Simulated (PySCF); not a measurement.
# C3H3F2NO at 2 levels of theory: results, times and hardware

C3H3F2NO (SMILES FC(F)OC1C=N1) has 10 atoms, and is taken here as neutral and with spin multiplicity 1. An NMR calculation at the PBE0/pcSseg-1 level (134 basis functions) finished in 21 s in PySCF, on 1 thread of an Intel Xeon at 2.7 GHz.

Neighbour distances include: C–F 1.34 to 1.36 Å, C–O 1.36 to 1.40 Å, C–N 1.25 to 1.48 Å, C–C 1.45 Å. NMR calculations, run with PySCF 2.14.0 (with in-house routines). Settings: density fitting.

| Method | Basis | Mean C shielding (ppm) | Mean H shielding (ppm) | HOMO–LUMO gap (eV) | Wall time | Hardware | Notes |
| --- | --- | --- | --- | --- | --- | --- | --- |
| HCTH407 | cc-pVTZ (252 functions) | 68.6 | 24.46 | 4.53 | 37 s | 1 thread, Intel Xeon Platinum 8488C (Sapphire Rapids) |  |
| PBE0 | pcSseg-1 (134 functions) | 67.1 | 24.45 | 7.10 | 21 s | 1 thread, Intel Xeon at 2.7 GHz | also field gradients |

No ratio is drawn from the two times, since the runs differ in hardware and settings.

Times are wall-clock times, each measured once on a host shared with other jobs, which makes it rough. Results belong to these settings; their convergence is not shown here.
